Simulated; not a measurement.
# C2H7AlZn at 2 levels of theory: results, times and hardware

C2H7AlZn has 11 atoms, and is taken here with a charge of −1 and with spin multiplicity 2. A run at the B3LYP/def2-mTZVPP level (128 basis functions) took 7.0 s, on 2 threads of an AMD EPYC 7R13 (Zen 3).

Neighbour distances: Zn–C 1.86 to 1.87 Å, Al–C 1.84 Å, Al–H 1.53 Å, C–H 1.05 Å. The geometry need not be a minimum. Single point with forces, computed with an electronic-structure code. Settings: def2-mTZVPP (128 functions); unrestricted. B3LYP took 7.0 s on 2 threads of an AMD EPYC 7R13 (Zen 3). Result: energy −2102.30334 hartree.

Another geometry was used too. Neighbour distances include: Zn–Al 2.96 Å, Zn–C 1.79 Å, Al–C 1.77 Å, Al–H 1.47 Å. The geometry need not be a minimum. Single point with forces, run with an electronic-structure code. Settings: def2-TZVPP (266 functions); unrestricted. RPBE took 11 s on 2 threads of an AMD EPYC 7R13 (Zen 3). Result: energy −2102.10489 hartree.

The B3LYP/def2-mTZVPP run was launched with `dft run in.yaml --threads 2 --pin off --events-out ev --progress --plain --max-ram 31744MiB --backend cpu`.

Each time is the wall time of a single run on a host shared with other jobs, which makes it rough. The program was a development build of December 2026, and later builds may differ in speed. Unless noted, its times include a search for a lower state from other starts. Results belong to these settings; their convergence is not shown here.
